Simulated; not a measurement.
# La2GaP3 at 2 levels of theory: results, times and hardware

The system is a crystal of composition La2GaP3. A run at the r²SCAN level (6 atoms, 8×8×8 k mesh) took 20 s, on 2 threads of an Arm Neoverse V2. Every run below took under a minute.

Cell: 6 atoms, space group I4/mmm, edges of 8.928 Å, angles of 152.5°, 152.5° and 39.3°, 25.25 Å³ per atom. Single points with forces and stress, run with an electronic-structure code. Settings: an 8×8×8 k mesh; no spin polarisation. Hardware for each run: 2 threads of an Arm Neoverse V2.

| Method | Basis | Gap (eV) | Pressure (GPa) | Largest force (eV/Å) | Wall time | Notes |
| --- | --- | --- | --- | --- | --- | --- |
| PBE | PAW, 420 eV | none | 0.1 | 0.125 | 12 s | also bands on a path |
| r²SCAN | PAW, 500 eV | none | 0.0 | 0.001 | 20 s |  |

No ratio is drawn from the two times, since the runs differ in settings.

The r²SCAN run was launched with `dft run input.yaml --threads 2 --pin off --max-ram 3686MiB --backend cpu --events-out ev --progress --plain --runs-dir out`.

Each time is the wall time of a single run on a shared host, where other jobs can slow it. The program was a development build of December 2026, and later builds may differ in speed. The results hold for the settings shown, and need not be converged.
